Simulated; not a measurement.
# Sn3Si: results and run times by method

The system is a crystal of composition Sn3Si. A run at the HSE06 level (4 atoms, 4×4×4 k mesh) finished in 4.4 min, on 2 threads of an Arm Neoverse N1. Every run below took under ten minutes.

Cell: 4 atoms, space group P-4m2, edges of 4.442, 4.442 and 6.310 Å, angles of 90°, 31.12 Å³ per atom. Single points with forces and stress, run with an electronic-structure code. Settings: no spin polarisation.
- PBE (plane waves to 420 eV with PAW; 4×4×4 mesh; also fields on a grid): 3.7 s on 4 threads of an Arm Neoverse N1; no gap, pressure 1.8 GPa, largest force 0.099 eV/Å
- r²SCAN (plane waves to 500 eV with PAW; 6×6×4 mesh; also bands on a path): 31 s on 2 threads of an Arm Neoverse N1; no gap, pressure 0.0 GPa, largest force 0.001 eV/Å
- HSE06 (plane waves to 420 eV with PAW; 4×4×4 mesh; also bands on a path): 4.4 min on 2 threads of an Arm Neoverse N1; gap 0.14 eV, pressure −0.4 GPa, largest force 0.021 eV/Å

No ratio to PBE is drawn for r²SCAN or HSE06, since the runs differ in hardware and settings. HSE06 gives a gap of 0.14 eV where PBE gives none.

Starting cell: 4 atoms, space group P-4m2, edges of 4.444, 4.444 and 6.284 Å, angles of 90°, 31.02 Å³ per atom. Relaxation of cell and atoms, run with an electronic-structure code. Further output: fields on a grid. Settings: plane waves to 500 eV with PAW; a 10×10×8 k mesh; no spin polarisation. r²SCAN took 8.7 min on 1 thread of an Intel Xeon Platinum 8259CL (Cascade Lake). Result: relaxed volume 31.13 Å³/atom, no gap.

The HSE06 run was launched with `dft run input.yaml --threads 2 --pin off --max-ram 2211MiB --backend cpu --events-out ev --progress --plain --runs-dir out`.

Each time is the wall time of a single run on a shared host, where other jobs can slow it. The times of the program are those of a development build of December 2026. Gaps are read on the k mesh, which can miss the band edges. Results belong to these settings; their convergence is not shown here.
